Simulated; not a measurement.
# CClFGe at 2 levels of theory: results, times and hardware

CClFGe (SMILES F[C](Cl)=[Ge]) has 4 atoms, and is taken here as neutral and with spin multiplicity 3, which need not be its ground state. A run at the r²SCAN-D4/def2-SVP level (78 basis functions) needed 9.4 s, on 1 thread of an Intel Xeon at 2.5 GHz (Skylake/Cascade Lake). Every run below took under ten seconds.

Neighbour distances: Ge–C 1.96 Å, C–Cl 1.70 Å, C–F 1.35 Å. Single points, run with an electronic-structure code. Settings: unrestricted. Each run used 1 thread of an Intel Xeon at 2.5 GHz (Skylake/Cascade Lake).

| Method | Basis | Energy (hartree) | Wall time | Notes |
| --- | --- | --- | --- | --- |
| r²SCAN-D4 | def2-SVP (78 functions) | −2674.44215 | 9.4 s | no search from other starts |
| HF | STO-3G (37 functions) | −2641.66735 | 7.3 s |  |

No cost ratio is given, since the runs differ in settings. A busy host probably lengthened the runs of r²SCAN-D4/def2-SVP and HF/STO-3G.

The r²SCAN-D4/def2-SVP run was launched with `dft run input.yaml --threads 1 --pin off --max-ram 2610MiB --events-out events.jsonl --progress --plain --runs-dir runs`.

Times are wall-clock times, each measured once on a host shared with other jobs, which makes it rough. The times of the program are those of a development build of December 2026. Unless noted, its times include a search for a lower state from other starts. Results belong to these settings; their convergence is not shown here.
